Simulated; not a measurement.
# What PBE and CCSD(T) cost for AlSiH3O3I4

AlSiH3O3I4 has 12 atoms, and is taken here as neutral and with spin multiplicity 1. A run at the CCSD(T)/def2-TZVP level (356 basis functions) took 1.7 min, on one NVIDIA H100 GPU and 2 threads of an AMD EPYC 7R13 (Zen 3). Every run below took under five minutes.

Neighbour distances include: Si–I 2.41 to 2.43 Å, Al–I 2.50 Å, Si–O 1.69 Å, Al–O 1.70 to 1.97 Å. Single points, computed with an electronic-structure code. Settings: core potential.

| Method | Basis | Energy (hartree) | Dipole (D) | Wall time | Hardware | Notes |
| --- | --- | --- | --- | --- | --- | --- |
| LDA | def2-TZVPP | −1945.29102 | 2.53 | 3.1 s | 8 threads, Intel Xeon Platinum 8488C (Sapphire Rapids) | also forces |
| PBE-D4 | def2-TZVPP | −1950.19576 | 2.60 | 4.0 s | 8 threads, Intel Xeon Platinum 8488C (Sapphire Rapids) | also forces |
| B97M-V | def2-TZVPP | −1950.48037 | 2.70 | 12 s | 8 threads, Intel Xeon Platinum 8488C (Sapphire Rapids) | also forces |
| r²SCAN-D4 | def2-TZVPP | −1951.06479 | 2.65 | 6.9 s | 8 threads, Intel Xeon Platinum 8488C (Sapphire Rapids) | also forces |
| B3LYP-D4 | def2-TZVPP | −1951.19516 | 2.65 | 12 s | 8 threads, Intel Xeon Platinum 8488C (Sapphire Rapids) | also forces |
| PBE0-D4 | def2-TZVPP | −1950.34670 | 2.65 | 12 s | 8 threads, Intel Xeon Platinum 8488C (Sapphire Rapids) | also forces |
| ωB97M-V | def2-TZVPP | −1950.59310 | 2.68 | 21 s | 8 threads, Intel Xeon Platinum 8488C (Sapphire Rapids) | also forces |
| PBE-QIDH | def2-TZVPP | −1949.52558 | – | 16 s | 8 threads, Intel Xeon Platinum 8488C (Sapphire Rapids) |  |
| MP2 | def2-TZVPP | −1947.25336 | – | 13 s | 8 threads, Intel Xeon Platinum 8488C (Sapphire Rapids) |  |
| CCSD(T) | def2-SVP (168 functions) | −1945.08227 | – | 1.8 min | 8 threads, Intel Xeon Platinum 8488C (Sapphire Rapids) |  |
| CCSD(T) | def2-TZVP (356 functions) | −1947.19560 | – | 1.7 min | 1 × NVIDIA H100 + 2 threads, AMD EPYC 7R13 (Zen 3) |  |

On like hardware and at like settings, r²SCAN-D4/def2-TZVPP took about 1.7 times as long as PBE-D4/def2-TZVPP, and ωB97M-V/def2-TZVPP about 5.2 times. No ratio to PBE-D4/def2-TZVPP is drawn for some of the others, since the runs differ in hardware or settings.

The CCSD(T)/def2-SVP run was launched with `dft run input.yaml --threads 8 --pin off --max-ram 18432MiB --backend cpu --events-out ev --progress --plain --runs-dir out`.

Times are wall-clock times, each measured once on a host shared with other jobs, which makes it rough. Other jobs may have used the GPU too. The times of the program are those of a development build of December 2026. Unless noted, its times include a search for a lower state from other starts. The results hold for the settings shown, and need not be converged.
